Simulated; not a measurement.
# What PBEsol and HSE06 cost for Sr9Sn7O24

The system is a supercell of composition Sr9Sn7O24 with a charge of −2 per cell. A relaxation of the atoms at the HSE06 level (40 atoms, 1×1×1 shifted k mesh) took 18 s, on one NVIDIA GB300 GPU and 8 threads of an Arm Neoverse V2. Every run below took under a minute.

Starting cell: 40 atoms, edges of 8.117 Å, angles of 90°, 13.37 Å³ per atom. Relaxation of the atoms, run with an electronic-structure code. Further output: populations and analysis of states. Settings: plane waves to 420 eV with PAW; a 1×1×1 shifted k mesh; no spin polarisation; symmetry off. HSE06 took 18 s on one NVIDIA GB300 GPU and 8 threads of an Arm Neoverse V2. Result: gap 5.20 eV.

Starting cell: 40 atoms, edges of 8.117 Å, angles of 90°, 13.37 Å³ per atom. Its atoms' positions may differ from those above. Relaxation of the atoms, run with an electronic-structure code. Further output: populations. Settings: plane waves to 420 eV with PAW; a 1×1×1 shifted k mesh; no spin polarisation; symmetry off. PBEsol took 7.3 s on one NVIDIA GB300 GPU and 8 threads of an Arm Neoverse V2. Result: gap 3.40 eV.

The HSE06 run was launched with `dft run in.yaml --threads 8 --pin off --max-ram 118750MiB --runs-dir r --events-out ev --progress --plain --backend cuda --devices 0,`.

Each time is the wall time of a single run on a shared host, where other jobs can slow it. Other jobs may have used the GPU too. The times of the program are those of a development build of December 2026. Gaps lie between the cell's highest filled and lowest empty level on the k mesh. The 1×1×1 mesh is coarse, and a denser one would cost more. Results belong to these settings; their convergence is not shown here.
